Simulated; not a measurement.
# What PBE and CCSD(T) cost for C4H8O

C4H8O (SMILES CC1(C)CO1) has 13 atoms, and is taken here as neutral and with spin multiplicity 1. A run at the CCSD(T)/def2-TZVPP level (267 basis functions) needed 2.7 min, on 4 threads of an Arm Neoverse V2. Every run below took under five minutes.

Neighbour distances: C–O 1.42 to 1.43 Å, C–C 1.46 to 1.50 Å, C–H 1.09 Å. Single points, run with an electronic-structure code. Hardware for each run: 4 threads of an Arm Neoverse V2.

| Method | Basis | Energy (hartree) | Correlation energy (hartree) | HOMO–LUMO gap (eV) | Dipole (D) | Wall time | Notes |
| --- | --- | --- | --- | --- | --- | --- | --- |
| PBE-D4 | def2-TZVPP (267 functions) | −232.23162 | – | 6.52 | 1.80 | 2.4 s | also forces |
| r²SCAN-D4 | def2-TZVPP (267 functions) | −232.38787 | – | 7.69 | 1.88 | 4.4 s | also forces |
| PBE0-D4 | def2-TZVPP (267 functions) | −232.25493 | – | 8.98 | – | 2.3 s |  |
| ωB97M-V | def2-TZVPP (267 functions) | −232.41217 | – | 12.82 | 1.96 | 9.5 s | also forces |
| ωB97X-V | def2-TZVPP (267 functions) | −232.45395 | – | 13.30 | – | 7.0 s |  |
| B2PLYP | def2-TZVPP (267 functions) | −232.32028 | – | – | – | 4.7 s | 5 frozen orbitals |
| MP2 | def2-QZVPP (525 functions) | −232.03861 | −0.98435 | – | – | 25 s | 5 frozen orbitals |
| CCSD(T) | def2-TZVPP (267 functions) | −232.04350 | −1.00009 | – | – | 2.7 min | 5 frozen orbitals |

With matching settings and hardware, r²SCAN-D4/def2-TZVPP took about 1.9 times as long as PBE-D4/def2-TZVPP, and ωB97M-V/def2-TZVPP about 4.0 times. No ratio to PBE-D4/def2-TZVPP is drawn for the other higher levels, since the runs differ in settings.

The CCSD(T)/def2-TZVPP run was launched with `dft run in.yaml --threads 4 --pin off --events-out ev --progress --plain --max-ram 10444MiB`.

Times are wall-clock times, each measured once on a host shared with other jobs, which makes it rough. The program was a development build of December 2026, and later builds may differ in speed. Unless noted, its times include a search for a lower state from other starts. Results belong to these settings; their convergence is not shown here.
